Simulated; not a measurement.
# Timings for InH2SeCl3: HF and r²SCAN

InH2SeCl3 (SMILES [Cl][InH2-][Se+](Cl)Cl) has 7 atoms, and is taken here as neutral and with spin multiplicity 1. A run at the r²SCAN-D4/def2-SVP level (122 basis functions) took 1.7 s, on 2 threads of an Intel Xeon 6975P-C (Granite Rapids).

Neighbour distances: In–Se 3.02 Å, In–Cl 2.28 Å, Se–Cl 2.12 Å, In–H 1.70 Å. Single points, run with an electronic-structure code. Each run used 2 threads of an Intel Xeon 6975P-C (Granite Rapids).

| Method | Basis | Energy (hartree) | HOMO–LUMO gap (eV) | Wall time | Notes |
| --- | --- | --- | --- | --- | --- |
| r²SCAN-D4 | def2-SVP (122 functions) | −3972.75409 | 2.60 | 1.7 s | no search from other starts; core potential |
| HF | STO-3G (74 functions) | −9421.40156 | – | 1.0 s |  |

No ratio is drawn from the two times, since the runs differ in settings.

The r²SCAN-D4/def2-SVP run was launched with `dft run input.yaml --threads 2 --pin off --max-ram 5220MiB --events-out events.jsonl --progress --plain --runs-dir runs`.

Each time is the wall time of a single run on a host shared with other jobs, which makes it rough. The program was a development build of December 2026, and later builds may differ in speed. Unless noted, its times include a search for a lower state from other starts. Results belong to these settings; their convergence is not shown here.
